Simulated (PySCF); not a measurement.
# C8H7: results and run times by method

C8H7 (SMILES [CH2-]C=C1C=C=CC=C1) has 15 atoms, and is taken here with a charge of −1 and with spin multiplicity 1. A run at the PBE0-D3(BJ)/ma-def2-SVP level (179 basis functions) took 19 s in PySCF, on 1 thread of an Arm Neoverse N1. Every run below took under a minute.

Neighbour distances: C–C 1.34 to 1.45 Å, C–H 1.08 to 1.10 Å. Single points, computed with PySCF 2.14.0 (with in-house routines). Settings: ma-def2-SVP (179 functions); density fitting. Hardware for each run: 1 thread of an Arm Neoverse N1.

| Method | Energy (hartree) | HOMO–LUMO gap (eV) | Wall time | Notes |
| --- | --- | --- | --- | --- |
| M06 | −308.62205 | 3.96 | 44 s | continuum solvent, dimethylsulfoxide |
| PBE0-D3(BJ) | −308.42033 | 2.92 | 19 s |  |

No cost ratio is given, since the runs differ in settings. The highest filled level lies above zero in at least one run, where the extra charge is then held only by the finite basis.

Each time is the wall time of a single run on a host shared with other jobs, which makes it rough. Results belong to these settings; their convergence is not shown here.
